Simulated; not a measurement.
# Timings for C2H11GeNSi: r²SCAN, CCSD(T) and more

C2H11GeNSi (SMILES C[SiH]([GeH3])CN) has 16 atoms, and is taken here as neutral and with spin multiplicity 1. A run at the CCSD(T)/def2-SVP level (147 basis functions) took 95 s, on 2 threads of an Intel Xeon at 2.5 GHz (Skylake/Cascade Lake). Every run below took under five minutes.

Neighbour distances include: Ge–Si 2.40 Å, Si–C 1.89 to 1.91 Å, C–N 1.47 Å, Ge–H 1.55 to 1.56 Å. Single points, run with an electronic-structure code. Each one ran with 2 threads of an Intel Xeon at 2.5 GHz (Skylake/Cascade Lake).
- MP2 (def2-TZVPP, 337 functions; 17 frozen orbitals): 51 s; energy −2501.91559 hartree, correlation energy −0.96549 hartree
- CCSD(T) (def2-SVP, 147 functions; 17 frozen orbitals): 95 s; energy −2501.32409 hartree, correlation energy −0.89349 hartree

No ratio is drawn from the two times, since the runs differ in settings.

Another geometry was used too. Neighbour distances include: Ge–Si 2.35 Å, Si–C 1.90 to 1.91 Å, C–N 1.46 Å, Ge–H 1.50 to 1.51 Å. Single point, computed with an electronic-structure code. Settings: def2-SVP (147 functions); no search from other starts. r²SCAN-D4 took 5.7 s on 2 threads of an Intel Xeon at 2.5 GHz (Skylake/Cascade Lake). Result: energy −2503.50636 hartree, HOMO–LUMO gap 5.54 eV.

The CCSD(T)/def2-SVP run was launched with `dft run input.yaml --threads 2 --pin off --max-ram 5220MiB --events-out events.jsonl --progress --plain --runs-dir runs`.

Each time is the wall time of a single run on a host shared with other jobs, which makes it rough. The times of the program are those of a development build of December 2026. Unless noted, its times include a search for a lower state from other starts. The results hold for the settings shown, and need not be converged.
